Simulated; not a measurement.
# CsRbMg6: results and run times by method

The system is a crystal of composition CsRbMg6. A run at the r²SCAN level (8 atoms, 6×6×6 k mesh) needed 3.7 min, on 1 thread of an Arm Neoverse V1. Every run below took under five minutes.

Cell: 8 atoms, space group Amm2, edges of 5.549, 8.948 and 8.948 Å, angles of 41.7°, 90° and 90°, 36.96 Å³ per atom. Single points with forces and stress, run with an electronic-structure code. Settings: no spin polarisation.
- PBE (plane waves to 420 eV with PAW; 5×5×5 mesh): 5.2 s on 4 threads of an Intel Xeon 6975P-C (Granite Rapids); no gap, pressure −0.2 GPa, largest force 0.091 eV/Å
- r²SCAN (plane waves to 500 eV with PAW; 6×6×6 mesh; also populations and fields on a grid): 3.7 min on 1 thread of an Arm Neoverse V1; no gap, pressure −0.5 GPa, largest force 0.113 eV/Å

No ratio is drawn from the two times, since the runs differ in hardware and settings.

The r²SCAN run was launched with `dft run input.yaml --threads 1 --pin off --max-ram 2560MiB --backend cpu --events-out ev --progress --plain --runs-dir out`.

Times are wall-clock times, each measured once on a shared host, where other jobs can slow it. The times of the program are those of a development build of December 2026. The results hold for the settings shown, and need not be converged.
